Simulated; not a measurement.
# What HF and r²SCAN cost for C5H9BCl2

C5H9BCl2 (SMILES C=C(CCC)B(Cl)Cl) has 17 atoms, and is taken here as neutral and with spin multiplicity 1. A run at the r²SCAN-D4/def2-SVP level (165 basis functions) finished in 2.7 s, on 4 threads of an Arm Neoverse V1. Every run below took under ten seconds.

Neighbour distances: B–Cl 1.72 Å, C–C 1.34 to 1.53 Å, B–C 1.56 Å, C–H 1.08 to 1.09 Å. Single points, computed with an electronic-structure code. Hardware for each run: 4 threads of an Arm Neoverse V1.
- r²SCAN-D4 (def2-SVP, 165 functions; no search from other starts): 2.7 s; energy −1140.63501 hartree
- HF (STO-3G, 57 functions): 0.28 s; energy −1125.87837 hartree

No cost ratio is given, since the runs differ in settings.

The r²SCAN-D4/def2-SVP run was launched with `dft run input.yaml --threads 4 --pin off --max-ram 7830MiB --events-out events.jsonl --progress --plain --runs-dir runs`.

Times are wall-clock times, each measured once on a host shared with other jobs, which makes it rough. The program was a development build of December 2026, and later builds may differ in speed. Unless noted, its times include a search for a lower state from other starts. The results hold for the settings shown, and need not be converged.
